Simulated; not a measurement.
# What PBE and HSE06 cost for BSi7O16

The system is a supercell of composition BSi7O16. A run at the HSE06 level (24 atoms, 1×1×1 shifted k mesh) took 17 s, on 8 threads of an Intel Xeon 6975P-C (Granite Rapids), building on an earlier run. Every run below took under a minute.

Cell: 24 atoms, edges of 8.726, 8.726 and 7.186 Å, angles of 65.7°, 65.7° and 48.6°, 15.27 Å³ per atom. Single points with forces, computed with an electronic-structure code. Settings: a 1×1×1 shifted k mesh; spin-polarised; total moment held. Each run used 8 threads of an Intel Xeon 6975P-C (Granite Rapids).
- PBE (plane waves to 550 eV with PAW (an earlier set)): 2.8 s; gap 0.23 eV, largest force 0.025 eV/Å, net moment 1.00 μB
- r²SCAN (plane waves to 500 eV with PAW (an earlier set)): 3.5 s; gap 0.33 eV, largest force 0.294 eV/Å, net moment 1.00 μB
- HSE06 (plane waves to 420 eV with PAW (an earlier set); started from an earlier run; also populations, field gradients and analysis of states): 17 s; gap 1.08 eV, largest force 0.997 eV/Å, net moment 1.00 μB

No ratio to PBE is drawn for r²SCAN or HSE06, since the runs differ in settings.

The HSE06 run was launched with `dft run input.yaml --threads 8 --pin off --max-ram 19783MiB --backend cpu --events-out ev --progress --plain --runs-dir out`.

Times are wall-clock times, each measured once on a host shared with other jobs, which makes it rough. The program was a development build of December 2026, and later builds may differ in speed. With spin, its times can include a search for a lower state. Gaps lie between the cell's highest filled and lowest empty level on the k mesh. The 1×1×1 mesh is coarse, and a denser one would cost more. Results belong to these settings; their convergence is not shown here.
